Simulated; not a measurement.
# TiCl3: results and run times by method

TiCl3 has 4 atoms, and is taken here with a charge of −1 and with spin multiplicity 3, which need not be its ground state. A run at the PBE0-D4/def2-TZVPD level (186 basis functions) took 17 s, on 4 threads of an Arm Neoverse V1, building on an earlier run. Every run below took under a minute.

Neighbour distances: Ti–Cl 2.19 Å. Single points, run with an electronic-structure code. Settings: def2-TZVPD (186 functions); unrestricted; no search from other starts; started from an earlier run. Hardware for each run: 4 threads of an Arm Neoverse V1.

| Method | Energy (hartree) | Wall time |
| --- | --- | --- |
| PBE-D4 | −2229.59094 | 15 s |
| r²SCAN-D4 | −2230.25731 | 49 s |
| PBE0-D4 | −2229.72425 | 17 s |

No ratio to PBE-D4 is drawn for r²SCAN-D4 or PBE0-D4, because of a start from an earlier run. The highest filled level lies above zero in at least one run, where the extra charge is then held only by the finite basis.

The PBE0-D4 run was launched with `dft run in.yaml --threads 4 --pin off --events-out ev --progress --plain --max-ram 3916MiB`.

Times are wall-clock times, each measured once on a host shared with other jobs, which makes it rough. The program was a development build of December 2026, and later builds may differ in speed. The results hold for the settings shown, and need not be converged.
